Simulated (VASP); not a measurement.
# What PBE and r²SCAN cost for ScPd5

The system is a slab of composition ScPd5. A run at the r²SCAN level (6 atoms, 4×4×1 shifted k mesh) finished in 9.8 min in VASP, with 1 MPI rank on an Intel Xeon. Every run below took under ten minutes.

Cell: 6 atoms, edges of 5.096, 4.131 and 12.500 Å, angles of 90°, 90° and 89.8°. Single point with forces, stress and populations, computed with VASP 6.6.1. Settings: plane waves to 440 eV with PAW (Pd, Sc_sv); a 4×4×1 shifted k mesh; spin-polarised. r²SCAN took 9.8 min with 1 MPI rank on an Intel Xeon. Result: no gap, largest force 5.686 eV/Å.

The forces show that the atoms are well away from equilibrium. The time of r²SCAN includes a first step with PBE, which took 3.4 min.

Cell: 6 atoms, edges of 5.096, 4.131 and 12.500 Å, angles of 90°, 90° and 89.8°. Its atoms' positions may differ from those above. Single point with forces and stress, run with VASP 6.6.1. Settings: plane waves to 400 eV with PAW (Pd, Sc_sv); a 3×4×2 k mesh; no spin polarisation. PBE took 2.5 min with 1 MPI rank on an AMD EPYC (Zen 5). Result: no gap, largest force 3.136 eV/Å.

The forces show that the atoms are well away from equilibrium.

Each step of the r²SCAN run was launched with `mpirun -np 1 vasp_std > vasp.out`.

Each time is the wall time of a single run on a shared host, where other jobs can slow it. The 4×4×1 mesh is coarse, and a denser one would cost more. The results hold for the settings shown, and need not be converged.
